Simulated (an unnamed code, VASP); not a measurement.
# How long does r²SCAN take for Cs2GeSe3?

The system is a crystal of composition Cs2GeSe3. A relaxation of cell and atoms at the r²SCAN+rVV10 level (12 atoms, 4×4×4 k mesh) finished in 6.7 min in the unnamed code, on 4 threads of an Arm Neoverse V1.

Starting cell: 12 atoms, space group C2/m, edges of 8.025, 8.025 and 10.341 Å, angles of 120.5°, 120.5° and 54.4°, 37.07 Å³ per atom. Relaxation of cell and atoms, computed with the unnamed code. Further output: fields on a grid. Settings: plane waves to 500 eV with PAW; a 4×4×4 k mesh; no spin polarisation. r²SCAN+rVV10 took 6.7 min on 4 threads of an Arm Neoverse V1. Result: relaxed volume 36.95 Å³/atom, gap 2.03 eV.

The cell is the same as at the start above. Single point with forces, stress and fields on a grid, computed with VASP 6.6.1. Settings: plane waves to 500 eV with PAW (Cs_sv, Ge_d, Se); a 4×4×4 k mesh; no spin polarisation; PBEsol. Result: gap 1.61 eV, pressure 0.1 GPa, largest force 0.019 eV/Å.

The r²SCAN+rVV10 run was launched with `dft run input.yaml --threads 4 --pin off --max-ram 4608MiB --backend cpu --events-out ev --progress --plain --runs-dir out`.

Each time is the wall time of a single run on a host shared with other jobs, which makes it rough. The unnamed code was a development build of December 2026, and later builds may differ in speed. Gaps are read on the k mesh, which can miss the band edges. The results hold for the settings shown, and need not be converged.
